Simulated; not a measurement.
# Si46C48Sb: results and run times by method

The system is a supercell of composition Si46C48Sb with a charge of −2 per cell. A run at the HSE06 level (95 atoms, 1×1×1 shifted k mesh) took 12 min, on 7 threads of an Arm Neoverse V2.

Starting cell: 95 atoms, edges of 9.234, 10.663 and 10.076 Å, angles of 90°, 10.44 Å³ per atom. Relaxation of the atoms, computed with an electronic-structure code. Further output: populations. Settings: plane waves to 420 eV with PAW; a 1×1×1 shifted k mesh; spin-polarised; symmetry off. PBEsol took 2.1 min on 7 threads of an Arm Neoverse V2. Result: gap 0.38 eV, net moment 1.00 μB.

Cell: 95 atoms, edges of 9.234, 10.663 and 10.076 Å, angles of 90°, 10.44 Å³ per atom. Its atoms' positions may differ from those above. Single point with forces, populations and analysis of states, run with an electronic-structure code. Settings: plane waves to 420 eV with PAW; a 1×1×1 shifted k mesh; spin-polarised; symmetry off. HSE06 took 12 min on 7 threads of an Arm Neoverse V2. Result: largest force 0.495 eV/Å.

At one k point in this cell, the results of HSE06 may be off.

The HSE06 run was launched with `dft run in.yaml --threads 7 --pin off --max-ram 13300MiB --runs-dir r --events-out ev --progress --plain`.

Times are wall-clock times, each measured once on a host shared with other jobs, which makes it rough. The times of the program are those of a development build of December 2026. With spin, its times can include a search for a lower state. Gaps lie between the cell's highest filled and lowest empty level on the k mesh. Results belong to these settings; their convergence is not shown here.
